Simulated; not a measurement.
# What PBE and PBE0 cost for C2HCl3Si

C2HCl3Si has 7 atoms, and is taken here with a charge of −1 and with spin multiplicity 2. A run at the PBE0-D4/def2-TZVPD level (264 basis functions) took 2.6 min, on 4 threads of an Intel Xeon at 2.5 GHz. Every run below took under five minutes.

Neighbour distances: Si–Cl 2.05 Å, Si–C 1.81 Å, C–C 1.22 Å, C–H 1.08 Å. Single points, run with an electronic-structure code. Settings: def2-TZVPD (264 functions); unrestricted; no search from other starts. Each one ran with 4 threads of an Intel Xeon at 2.5 GHz.

| Method | Energy (hartree) | Wall time | Notes |
| --- | --- | --- | --- |
| BLYP-D4 | −1747.06272 | 61 s | started from an earlier run |
| PBE-D4 | −1746.28033 | 61 s | started from an earlier run |
| PBE0-D4 | −1746.41211 | 2.6 min |  |

No ratio to PBE-D4 is drawn for PBE0-D4, since the runs differ in settings. The highest filled level lies above zero in at least one run, where the extra charge is then held only by the finite basis.

The PBE0-D4 run was launched with `dft run in.yaml --threads 4 --pin off --events-out ev --progress --plain --max-ram 4787MiB`.

Each time is the wall time of a single run on a shared host, where other jobs can slow it. The program was a development build of December 2026, and later builds may differ in speed. The results hold for the settings shown, and need not be converged.
